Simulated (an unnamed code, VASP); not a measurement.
# PbGe2Sb2: PBEsol and r²SCAN

The system is a crystal of composition PbGe2Sb2. A relaxation of cell and atoms at the r²SCAN+rVV10 level (5 atoms, 6×6×6 k mesh) needed 1.7 min in the unnamed code, on 2 threads of an Arm Neoverse V2.

Starting cell: 5 atoms, space group R-3m, edges of 9.061 Å, angles of 26.3°, 25.74 Å³ per atom. Relaxation of cell and atoms, run with the unnamed code. Further output: fields on a grid. Settings: plane waves to 500 eV with PAW; a 6×6×6 k mesh; no spin polarisation. r²SCAN+rVV10 took 1.7 min on 2 threads of an Arm Neoverse V2. Result: relaxed volume 26.09 Å³/atom, no gap.

The cell is the same as at the start above. Single point with forces and stress, run with VASP 6.6.1. Settings: plane waves to 500 eV with PAW (Ge_d, Pb_d, Sb); a 6×6×6 k mesh; no spin polarisation; PBEsol. Result: no gap, pressure 0.0 GPa, largest force 0.017 eV/Å.

The r²SCAN+rVV10 run was launched with `dft run input.yaml --threads 2 --pin off --max-ram 2211MiB --backend cpu --events-out ev --progress --plain --runs-dir out`.

Each time is the wall time of a single run on a shared host, where other jobs can slow it. The times of the unnamed code are those of a development build of December 2026. Results belong to these settings; their convergence is not shown here.
